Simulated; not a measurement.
# What PBE and full CI cost for SnH

SnH has 2 atoms, and is taken here with a charge of +1 and with spin multiplicity 1. A run at the full CI/def2-TZVPP level (64 basis functions) finished in 4.0 s, on 1 thread of an Arm Neoverse V1.

Neighbour distances: Sn–H 1.76 Å. The geometry need not be a minimum. Single points, run with an electronic-structure code. Settings: core potential.

| Method | Basis | Energy (hartree) | Correlation energy (hartree) | HOMO–LUMO gap (eV) | Wall time | Hardware | Notes |
| --- | --- | --- | --- | --- | --- | --- | --- |
| PBE | def2-TZVPP (64 functions) | −214.58335 | – | 2.56 | 0.60 s | 1 thread, Arm Neoverse V1 |  |
| r²SCAN | def2-TZVPP (64 functions) | −214.65983 | – | – | 1.4 s | 1 thread, Arm Neoverse V1 |  |
| HF | def2-TZVP (56 functions) | −213.65576 | – | 9.85 | 0.63 s | 1 thread, Arm Neoverse V2 | also forces |
| B3LYP | def2-TZVPP (64 functions) | −214.66558 | – | – | 0.72 s | 1 thread, Arm Neoverse V1 |  |
| HSE06 | def2-TZVPP (64 functions) | −214.58923 | – | – | 0.81 s | 1 thread, Arm Neoverse V1 |  |
| ωB97M-V | def2-TZVPP (64 functions) | −214.53762 | – | 8.55 | 2.6 s | 1 thread, Arm Neoverse V1 |  |
| B2PLYP | def2-TZVPP (64 functions) | −214.31200 | – | – | 1.3 s | 1 thread, Arm Neoverse V1 | 9 frozen orbitals |
| MP2 | def2-TZVPP (64 functions) | −213.99927 | −0.34327 | – | 0.66 s | 1 thread, Arm Neoverse V1 | no frozen orbitals |
| RPA@PBE | def2-TZVPP (64 functions) | −213.78191 | −0.14050 | – | 1.3 s | 1 thread, Arm Neoverse V1 | 9 frozen orbitals |
| MRCISD+Q(2,2) | def2-TZVPP (64 functions) | −213.73555 | – | – | 2.7 s | 1 thread, Arm Neoverse V1 | frozen core |
| SC-NEVPT2(2,2) | def2-TZVPP (64 functions) | −213.71659 | – | – | 2.1 s | 1 thread, Arm Neoverse V1 | frozen core |
| CCSD(T) | def2-TZVPP (64 functions) | −213.73371 | −0.07770 | – | 0.94 s | 1 thread, Arm Neoverse V1 | 9 frozen orbitals |
| CCSD(T) | def2-QZVPP (112 functions) | −213.73780 | −0.08051 | – | 2.2 s | 1 thread, AMD EPYC 7B13 (Zen 3) | 9 frozen orbitals |
| BCCD(T) | def2-TZVPP (64 functions) | −213.73371 | −0.07771 | – | 1.1 s | 1 thread, Arm Neoverse V1 | 9 frozen orbitals |
| CCSDT(Q) | def2-TZVPP (64 functions) | −213.73401 | −0.07801 | – | 4.2 s | 1 thread, Arm Neoverse V1 | 9 frozen orbitals |
| full CI | def2-TZVPP (64 functions) | −213.73402 | – | – | 4.0 s | 1 thread, Arm Neoverse V1 | 9 frozen orbitals |

With matching settings and hardware, BCCD(T)/def2-TZVPP took about 0.78 times as long as r²SCAN/def2-TZVPP, CCSDT(Q)/def2-TZVPP about 3.1 times and full CI/def2-TZVPP about 2.9 times. A ratio under one can come from fewer iterations or a quieter host. No ratio to r²SCAN/def2-TZVPP is drawn for some of the others, because of different hardware or settings or a very short run. CCSDT(Q)/def2-TZVPP lies 0.30 millihartree below CCSD(T)/def2-TZVPP.

The full CI/def2-TZVPP run was launched with `dft run in.yaml --threads 1 --pin off --events-out ev --progress --plain --max-ram 2393MiB`.

Times are wall-clock times, each measured once on a host shared with other jobs, which makes it rough. The times of the program are those of a development build of December 2026. Unless noted, its times include a search for a lower state from other starts. Results belong to these settings; their convergence is not shown here.
